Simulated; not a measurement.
# The cost of calculations on PaH

The system is a crystal of composition PaH. A run at the r²SCAN level (2 atoms, 12×12×12 k mesh) finished in 15 s, on 2 threads of an Arm Neoverse V2.

Cell: 2 atoms, space group Fm-3m, edges of 3.474 Å, angles of 60°, 14.82 Å³ per atom. Single points with forces and stress, run with an electronic-structure code. Settings: a 12×12×12 k mesh. Each run used 2 threads of an Arm Neoverse V2.
- PBE (plane waves to 420 eV with PAW; no spin polarisation): 0.93 s; no gap, pressure 0.1 GPa
- r²SCAN (plane waves to 500 eV with PAW; spin-polarised; also populations and fields on a grid): 15 s; no gap, pressure 1.1 GPa

No ratio is drawn from the two times, since the runs differ in settings.

The r²SCAN run was launched with `dft run input.yaml --threads 2 --pin off --max-ram 3072MiB --backend cpu --events-out ev --progress --plain --runs-dir out`.

Times are wall-clock times, each measured once on a host shared with other jobs, which makes it rough. The program was a development build of December 2026, and later builds may differ in speed. With spin, its times can include a search for a lower state. Some runs may not have reached the lowest state. The results hold for the settings shown, and need not be converged.
